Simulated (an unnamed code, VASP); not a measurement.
# What r²SCAN cost for LiH3O2

The system is a crystal of composition LiH3O2. A relaxation of cell and atoms at the r²SCAN+rVV10 level (6 atoms, 6×6×10 k mesh) needed 18 s in the unnamed code, on 2 threads of an Intel Xeon Platinum 8259CL (Cascade Lake).

Starting cell: 6 atoms, space group P6/mmm, edges of 4.080, 4.080 and 2.342 Å, angles of 90°, 90° and 120°, 5.63 Å³ per atom. Relaxation of cell and atoms, run with the unnamed code. Settings: plane waves to 500 eV with PAW; a 6×6×10 k mesh; no spin polarisation. r²SCAN+rVV10 took 18 s on 2 threads of an Intel Xeon Platinum 8259CL (Cascade Lake). Result: relaxed volume 5.66 Å³/atom, no gap.

The cell is the same as at the start above. Single point with forces and stress, run with VASP 6.6.1. Settings: plane waves to 750 eV with PAW (H, Li_sv, O); a 6×6×8 k mesh; no spin polarisation; PBEsol. Result: no gap, pressure −0.3 GPa.

The r²SCAN+rVV10 run was launched with `dft run input.yaml --threads 2 --pin off --max-ram 2211MiB --backend cpu --events-out ev --progress --plain --runs-dir out`.

Times are wall-clock times, each measured once on a shared host, where other jobs can slow it. The times of the unnamed code are those of a development build of December 2026. The results hold for the settings shown, and need not be converged.
